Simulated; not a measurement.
# VN3H6O: results and run times by method

VN3H6O (SMILES [NH]=[V]([NH2])([NH2])[OH]) has 11 atoms, and is taken here as neutral and with spin multiplicity 1. A run at the CCSD(T)/def2-TZVPP level (272 basis functions) needed 9.7 min, on 4 threads of an Intel Xeon at 2.5 GHz. Every run below took under ten minutes.

Neighbour distances: V–O 1.78 Å, V–N 1.61 to 1.84 Å, O–H 0.96 Å, N–H 1.01 Å. Single points, computed with an electronic-structure code. Hardware for each run: 4 threads of an Intel Xeon at 2.5 GHz.

| Method | Basis | Energy (hartree) | Correlation energy (hartree) | HOMO–LUMO gap (eV) | Dipole (D) | Wall time | Notes |
| --- | --- | --- | --- | --- | --- | --- | --- |
| BLYP-D4 | def2-TZVPP (272 functions) | −1187.33800 | – | 3.26 | – | 13 s |  |
| revPBE-D4 | def2-TZVPP (272 functions) | −1187.18981 | – | 3.31 | – | 11 s |  |
| B97M-V | def2-TZVPP (272 functions) | −1187.02780 | – | 3.62 | – | 22 s |  |
| r²SCAN-D4 | def2-TZVPP (272 functions) | −1187.17740 | – | 3.60 | 0.83 | 25 s | also forces |
| HSE06-D4 | def2-TZVPP (272 functions) | −1186.79784 | – | 4.73 | – | 11 s |  |
| PBE0-D4 | def2-TZVPP (272 functions) | −1186.81787 | – | 5.52 | – | 11 s |  |
| r²SCAN0-D4 | def2-TZVPP (272 functions) | −1187.06203 | – | 5.74 | – | 14 s |  |
| B2PLYP | def2-TZVPP (272 functions) | −1186.99069 | – | – | – | 33 s | 9 frozen orbitals |
| MP2 | def2-QZVPP (501 functions) | −1186.33603 | −1.66419 | – | – | 2.3 min | 9 frozen orbitals |
| RPA@PBE | def2-TZVPP (272 functions) | −1186.79124 | −2.25685 | – | – | 22 s | 9 frozen orbitals |
| CCSD(T) | def2-TZVPP (272 functions) | −1186.22188 | −1.57878 | – | – | 9.7 min | 9 frozen orbitals |

With matching settings and hardware, B2PLYP/def2-TZVPP took about 1.5 times as long as B97M-V/def2-TZVPP, RPA@PBE/def2-TZVPP about as long and CCSD(T)/def2-TZVPP about 26 times. No ratio to B97M-V/def2-TZVPP is drawn for MP2/def2-QZVPP, since the runs differ in settings.

The CCSD(T)/def2-TZVPP run was launched with `dft run in.yaml --threads 4 --pin off --events-out ev --progress --plain --max-ram 10444MiB`.

Times are wall-clock times, each measured once on a shared host, where other jobs can slow it. The times of the program are those of a development build of December 2026. Unless noted, its times include a search for a lower state from other starts. The results hold for the settings shown, and need not be converged.
